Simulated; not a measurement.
# CH6NNaOSi at 2 levels of theory: results, times and hardware

CH6NNaOSi has 11 atoms, and is taken here as neutral and with spin multiplicity 1. A run at the r²SCAN-D4/def2-SVP level (105 basis functions) took 2.5 s, on 2 threads of an Arm Neoverse V1.

Neighbour distances include: Na–Si 2.83 Å, Si–O 1.56 Å, Si–C 1.93 Å, Na–O 1.89 Å. Single points, run with an electronic-structure code. Each run used 2 threads of an Arm Neoverse V1.

| Method | Basis | Energy (hartree) | Wall time | Notes |
| --- | --- | --- | --- | --- |
| r²SCAN-D4 | def2-SVP (105 functions) | −623.11892 | 2.5 s | no search from other starts |
| HF | STO-3G (39 functions) | −613.96461 | 0.18 s |  |

No cost ratio is given, since the runs differ in settings.

The r²SCAN-D4/def2-SVP run was launched with `dft run input.yaml --threads 2 --pin off --max-ram 4350MiB --events-out events.jsonl --progress --plain --runs-dir runs`.

Times are wall-clock times, each measured once on a host shared with other jobs, which makes it rough. The times of the program are those of a development build of December 2026. Unless noted, its times include a search for a lower state from other starts. The results hold for the settings shown, and need not be converged.
